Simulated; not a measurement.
# Timings for SrSnO3: PBEsol, HSE06 and more

The system is a crystal of composition SrSnO3. A run at the HSE06 level (5 atoms, 6×6×6 k mesh) finished in 7.1 min, on 7 threads of an Arm Neoverse V2. Every run below took under ten minutes.

Cell: 5 atoms, space group Pm-3m, edges of 4.058 Å, angles of 90°, 13.37 Å³ per atom. Single points with forces, bands on a path and populations, computed with an electronic-structure code. Settings: a 6×6×6 k mesh; no spin polarisation. Hardware for each run: 7 threads of an Arm Neoverse V2.
- PBEsol (plane waves to 420 eV with PAW; also stress): 1.1 s; gap 1.37 eV
- r²SCAN (plane waves to 500 eV with PAW): 2.2 s; gap 2.21 eV
- HSE06 (plane waves to 420 eV with PAW): 7.1 min; gap 3.17 eV

No ratio to PBEsol is drawn for r²SCAN or HSE06, since the runs differ in settings. From PBEsol to HSE06 the gap goes from 1.37 to 3.17 eV.

The HSE06 run was launched with `dft run in.yaml --threads 7 --pin off --max-ram 13300MiB --runs-dir r --events-out ev --progress --plain`.

Each time is the wall time of a single run on a host shared with other jobs, which makes it rough. The program was a development build of December 2026, and later builds may differ in speed. Gaps are read on the k mesh, which can miss the band edges. Results belong to these settings; their convergence is not shown here.
